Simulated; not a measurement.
WGa47N48: results and run times by method

The system is a supercell of composition WGa47N48 with a charge of +2 per cell. A run at the HSE06 level (96 atoms, 1×1×1 shifted k mesh) finished in 2.0 min, on one NVIDIA GB300 GPU and 8 threads of an Arm Neoverse V2. Every run below took under five minutes.

Cell: 96 atoms, edges of 9.548, 11.025 and 10.371 Å, angles of 90°, 11.37 Å³ per atom. Single point with forces, populations and analysis of states, computed with an electronic-structure code. Settings: plane waves to 420 eV with PAW; a 1×1×1 shifted k mesh; spin-polarised; symmetry off. HSE06 took 2.0 min on one NVIDIA GB300 GPU and 8 threads of an Arm Neoverse V2. Result: gap 1.45 eV, largest force 0.139 eV/Å, net moment 1.00 μB.

Starting cell: 96 atoms, edges of 9.548, 11.025 and 10.371 Å, angles of 90°, 11.37 Å³ per atom. Its atoms' positions may differ from those above. Relaxation of the atoms, run with an electronic-structure code. Further output: populations. Settings: plane waves to 420 eV with PAW; a 1×1×1 shifted k mesh; spin-polarised; symmetry off. PBEsol took 15 s on one NVIDIA GB300 GPU and 8 threads of an Arm Neoverse V2. Result: gap 0.09 eV, net moment 1.00 μB.

The HSE06 run was launched with:
    dft run in.yaml --threads 8 --pin off --max-ram 118750MiB --runs-dir r --events-out ev --progress --plain --backend cuda --devices 0,

Each time is the wall time of a single run on a host shared with other jobs, which makes it rough. Other jobs may have used the GPU too. The times of the program are those of a development build of December 2026. With spin, its times can include a search for a lower state. Gaps lie between the cell's highest filled and lowest empty level on the k mesh. The results hold for the settings shown, and need not be converged.
